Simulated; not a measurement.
# MoGa63As64 at 2 levels of theory: results, times and hardware

The system is a supercell of composition MoGa63As64 with a charge of +1 per cell. A run at the HSE06 level (128 atoms, 1×1×1 shifted k mesh) needed 8.1 min, on one NVIDIA GB300 GPU and 8 threads of an Arm Neoverse V2. Every run below took under ten minutes.

Cell: 128 atoms, edges of 16.009 Å, angles of 60°, 22.67 Å³ per atom. Single point with forces, populations and analysis of states, computed with an electronic-structure code. Settings: plane waves to 420 eV with PAW; a 1×1×1 shifted k mesh; no spin polarisation; symmetry off. HSE06 took 8.1 min on one NVIDIA GB300 GPU and 8 threads of an Arm Neoverse V2. Result: largest force 0.334 eV/Å.

At one k point in this cell, the results of HSE06 may be off.

Starting cell: 128 atoms, edges of 16.009 Å, angles of 60°, 22.67 Å³ per atom. Its atoms' positions may differ from those above. Relaxation of the atoms, run with an electronic-structure code. Further output: populations. Settings: plane waves to 420 eV with PAW; a 1×1×1 shifted k mesh; no spin polarisation; symmetry off. PBEsol took 27 s on one NVIDIA GB300 GPU and 8 threads of an Arm Neoverse V2. Result: no gap.

The HSE06 run was launched with `dft run in.yaml --threads 8 --pin off --max-ram 118750MiB --runs-dir r --events-out ev --progress --plain --backend cuda --devices 0,`.

Times are wall-clock times, each measured once on a shared host, where other jobs can slow it. Other jobs may have used the GPU too. The times of the program are those of a development build of December 2026. The 1×1×1 mesh is coarse, and a denser one would cost more. Results belong to these settings; their convergence is not shown here.
